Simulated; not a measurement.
# What HF and r²SCAN cost for C4H4BClS

C4H4BClS (SMILES SC1=CC=C(Cl)B1) has 11 atoms, and is taken here as neutral and with spin multiplicity 1. A run at the r²SCAN-D4/def2-SVP level (126 basis functions) finished in 2.1 s, on 2 threads of an Intel Xeon Platinum 8488C (Sapphire Rapids). Every run below took under ten seconds.

Neighbour distances include: C–Cl 1.72 Å, C–S 1.75 Å, C–C 1.35 to 1.47 Å, B–C 1.56 to 1.58 Å. Single points, run with an electronic-structure code. Each run used 2 threads of an Intel Xeon Platinum 8488C (Sapphire Rapids).
- r²SCAN-D4 (def2-SVP, 126 functions; no search from other starts): 2.1 s; energy −1037.44443 hartree, HOMO–LUMO gap 0.96 eV
- HF (STO-3G, 47 functions): 0.28 s; energy −1024.00482 hartree

No cost ratio is given, since the runs differ in settings.

The r²SCAN-D4/def2-SVP run was launched with `dft run input.yaml --threads 2 --pin off --max-ram 5220MiB --events-out events.jsonl --progress --plain --runs-dir runs`.

Each time is the wall time of a single run on a shared host, where other jobs can slow it. The program was a development build of December 2026, and later builds may differ in speed. Unless noted, its times include a search for a lower state from other starts. Results belong to these settings; their convergence is not shown here.
